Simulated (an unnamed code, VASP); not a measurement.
# How long does r²SCAN take for CdZn3S4?

The system is a crystal of composition CdZn3S4. A relaxation of cell and atoms at the r²SCAN+rVV10 level (8 atoms, 6×6×6 k mesh) finished in 48 min in VASP, with 1 MPI rank on an AMD EPYC (Zen 5).

Starting cell: 8 atoms, space group I-43m, edges of 5.606 Å, angles of 109.5°, 16.96 Å³ per atom. Relaxation of cell and atoms, computed with VASP 6.6.1. Settings: plane waves to 550 eV with PAW (Cd, S, Zn); a 6×6×6 k mesh; no spin polarisation. r²SCAN+rVV10 took 48 min with 1 MPI rank on an AMD EPYC (Zen 5). Result: relaxed volume 17.41 Å³/atom, no gap.

The time of r²SCAN+rVV10 includes a first relaxation with PBE, which took 5.2 min.

Starting cell: 8 atoms, space group I-43m, edges of 5.718 Å, angles of 109.5°, 17.99 Å³ per atom. Relaxation of cell and atoms, computed with the unnamed code. Settings: plane waves to 420 eV with PAW; an 8×8×8 k mesh; no spin polarisation; PBE. Result: relaxed volume 17.97 Å³/atom, no gap.

Each step of the r²SCAN+rVV10 run was launched with `mpirun -np 1 vasp_std > vasp.out`.

Times are wall-clock times, each measured once on a shared host, where other jobs can slow it. The unnamed code was a development build of December 2026. Results belong to these settings; their convergence is not shown here.
